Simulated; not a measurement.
C4H9B2Cl: results and run times by method

C4H9B2Cl (SMILES BC(=CBCl)CC) has 16 atoms, and is taken here as neutral and with spin multiplicity 1. A run at the CCSD(T)/def2-SVP level (147 basis functions) finished in 26 s, on 4 threads of an Arm Neoverse V2.

Neighbour distances include: B–Cl 1.75 Å, C–C 1.37 to 1.53 Å, B–C 1.49 to 1.59 Å, C–H 1.10 to 1.11 Å. Single points, computed with an electronic-structure code. Hardware for each run: 4 threads of an Arm Neoverse V2.

Method   Basis                       Energy (hartree)  Correlation energy (hartree)  Wall time  Notes
MP2      def2-TZVPP (354 functions)  −666.72578        −1.06531                      8.1 s      11 frozen orbitals
CCSD(T)  def2-SVP (147 functions)    −666.25132        −0.96784                      26 s       11 frozen orbitals

No cost ratio is given, since the runs differ in settings.

Another geometry was used too. Neighbour distances include: B–Cl 1.71 Å, C–C 1.35 to 1.53 Å, B–C 1.53 to 1.55 Å, C–H 1.09 Å. Single point, run with an electronic-structure code. Settings: def2-SVP (147 functions); no search from other starts. r²SCAN-D4 took 1.7 s on 4 threads of an Arm Neoverse V2. Result: energy −667.27285 hartree.

The CCSD(T)/def2-SVP run was launched with:
    dft run input.yaml --threads 4 --pin off --max-ram 7830MiB --events-out events.jsonl --progress --plain --runs-dir runs

Each time is the wall time of a single run on a shared host, where other jobs can slow it. The program was a development build of December 2026, and later builds may differ in speed. Unless noted, its times include a search for a lower state from other starts. Results belong to these settings; their convergence is not shown here.
